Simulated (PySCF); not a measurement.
# The cost of calculations on C5H5Hg

C5H5Hg has 11 atoms, and is taken here with a charge of +1 and with spin multiplicity 1. A run at the ωB97X level (127 basis functions) needed 8.1 s in PySCF, on 2 threads of an Arm Neoverse V2, building on an earlier run. Every run below took under ten seconds.

Neighbour distances: Hg–C 2.27 Å, C–C 1.35 to 1.48 Å, C–H 1.09 to 1.10 Å. Single points with forces, computed with PySCF 2.14.0. Settings: Hg def2-SVP with ECP60, C def2-SVP, H def2-SVP (127 functions); density fitting; started from an earlier run. Hardware for each run: 2 threads of an Arm Neoverse V2.

| Method | Energy (hartree) | HOMO–LUMO gap (eV) | Wall time |
| --- | --- | --- | --- |
| HF | −344.31457 | 7.71 | 2.6 s |
| ωB97X | −346.52017 | 6.59 | 8.1 s |

No ratio is drawn from the two times, because of a start from an earlier run.

The ωB97X run was launched with `OMP_NUM_THREADS=2 python run.py`.

Each time is the wall time of a single run on a host shared with other jobs, which makes it rough. The results hold for the settings shown, and need not be converged.
